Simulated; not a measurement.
What PBE and CCSD(T) cost for C7H5CoO2

C7H5CoO2 has 15 atoms, and is taken here as neutral and with spin multiplicity 1. A run at the CCSD(T)/def2-SVP level (182 basis functions) finished in 3.5 min, on 4 threads of an Arm Neoverse V2, building on an earlier run. Every run below took under five minutes.

Neighbour distances: Co–C 1.73 to 2.12 Å, C–O 1.16 Å, C–C 1.42 to 1.46 Å, C–H 1.10 Å. Single points, computed with an electronic-structure code. Settings: no search from other starts. Each run used 4 threads of an Arm Neoverse V2.

Method     Basis                      Energy (hartree)  Correlation energy (hartree)  HOMO–LUMO gap (eV)  Dipole (D)  Wall time  Notes
PBE-D4     def2-TZVP (354 functions)  −1802.54110       –                             2.58                –           6.5 s      started from an earlier run
r²SCAN-D4  def2-TZVP (354 functions)  −1802.99784       –                             2.87                –           13 s       started from an earlier run
HF         STO-3G (68 functions)      −1778.49405       –                             9.14                –           1.4 s
PBE0-D4    def2-TZVP (354 functions)  −1802.48567       –                             5.09                2.75        21 s       started from an earlier run; also forces
ωB97M-V    def2-TZVP (354 functions)  −1802.97503       –                             9.46                –           34 s       started from an earlier run
PBE-QIDH   def2-TZVP (354 functions)  −1802.26502       –                             –                   –           28 s       14 frozen orbitals; started from an earlier run
MP2        def2-TZVP (354 functions)  −1801.49215       −2.39479                      –                   –           24 s       14 frozen orbitals; started from an earlier run
RPA@PBE    def2-TZVP (354 functions)  −1802.29731       −3.40642                      –                   –           22 s       14 frozen orbitals; started from an earlier run
CCSD(T)    def2-SVP (182 functions)   −1800.35081       −1.92135                      –                   –           3.5 min    14 frozen orbitals; started from an earlier run

No ratio to PBE-D4/def2-TZVP is drawn for the higher levels, because of different settings or a start from an earlier run.

The CCSD(T)/def2-SVP run was launched with:
    dft run in.yaml --threads 4 --pin off --events-out ev --progress --plain --max-ram 4787MiB

Each time is the wall time of a single run on a shared host, where other jobs can slow it. The times of the program are those of a development build of December 2026. The results hold for the settings shown, and need not be converged.
